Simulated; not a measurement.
# The cost of calculations on CGaOSi

CGaOSi (SMILES O=C=[Si][Ga]) has 4 atoms, and is taken here as neutral and with spin multiplicity 2. A run at the CCSD(T)/def2-SVP level (78 basis functions) needed 29 s, on 1 thread of an Intel Xeon Platinum 8375C (Ice Lake). Every run below took under a minute.

Neighbour distances: Ga–Si 2.64 Å, Si–C 1.79 Å, C–O 1.17 Å. Single points, run with an electronic-structure code. Settings: unrestricted. Hardware for each run: 1 thread of an Intel Xeon Platinum 8375C (Ice Lake).

| Method | Basis | Energy (hartree) | Correlation energy (hartree) | Dipole (D) | Wall time | Notes |
| --- | --- | --- | --- | --- | --- | --- |
| PBE0 | def2-TZVPD (174 functions) | −2327.17916 | – | 1.94 | 47 s | also forces |
| MP2 | def2-TZVPP (152 functions) | −2325.57066 | −0.65993 | – | 54 s | 16 frozen orbitals |
| CCSD(T) | def2-SVP (78 functions) | −2325.02721 | −0.60716 | – | 29 s | 16 frozen orbitals |

No ratio to PBE0/def2-TZVPD is drawn for MP2/def2-TZVPP or CCSD(T)/def2-SVP, since the runs differ in settings. ⟨S²⟩ of the unrestricted determinant reaches 1.02, against 0.75 for a pure spin state.

The CCSD(T)/def2-SVP run was launched with `dft run input.yaml --threads 1 --pin off --max-ram 2610MiB --events-out events.jsonl --progress --plain --runs-dir runs`.

Each time is the wall time of a single run on a host shared with other jobs, which makes it rough. The times of the program are those of a development build of December 2026. Unless noted, its times include a search for a lower state from other starts. The results hold for the settings shown, and need not be converged.
